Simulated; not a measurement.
# LiB31N32: results and run times by method

The system is a supercell of composition LiB31N32 with a charge of +1 per cell. A run at the HSE06 level (64 atoms, 1×1×1 shifted k mesh) finished in 3.1 min, on 7 threads of an Arm Neoverse V2. Every run below took under five minutes.

Starting cell: 64 atoms, edges of 7.212 Å, angles of 90°, 5.86 Å³ per atom. Relaxation of the atoms, run with an electronic-structure code. Further output: populations. Settings: plane waves to 420 eV with PAW; a 1×1×1 shifted k mesh; spin-polarised; symmetry off. PBEsol took 51 s on 7 threads of an Arm Neoverse V2. Result: gap 0.23 eV, net moment 1.00 μB.

Cell: 64 atoms, edges of 7.212 Å, angles of 90°, 5.86 Å³ per atom. Its atoms' positions may differ from those above. Single point with forces, populations and analysis of states, run with an electronic-structure code. Settings: plane waves to 420 eV with PAW; a 1×1×1 shifted k mesh; spin-polarised; symmetry off. HSE06 took 3.1 min on 7 threads of an Arm Neoverse V2. Result: gap 0.87 eV, largest force 0.700 eV/Å, net moment 1.00 μB.

At one k point in this cell, the results of HSE06 may be off. The forces show that the atoms are well away from equilibrium.

The HSE06 run was launched with `dft run in.yaml --threads 7 --pin off --max-ram 13300MiB --runs-dir r --events-out ev --progress --plain`.

Times are wall-clock times, each measured once on a host shared with other jobs, which makes it rough. The times of the program are those of a development build of December 2026. With spin, its times can include a search for a lower state. Gaps lie between the cell's highest filled and lowest empty level on the k mesh. The 1×1×1 mesh is coarse, and a denser one would cost more. Some runs may not have reached the lowest state. Results belong to these settings; their convergence is not shown here.
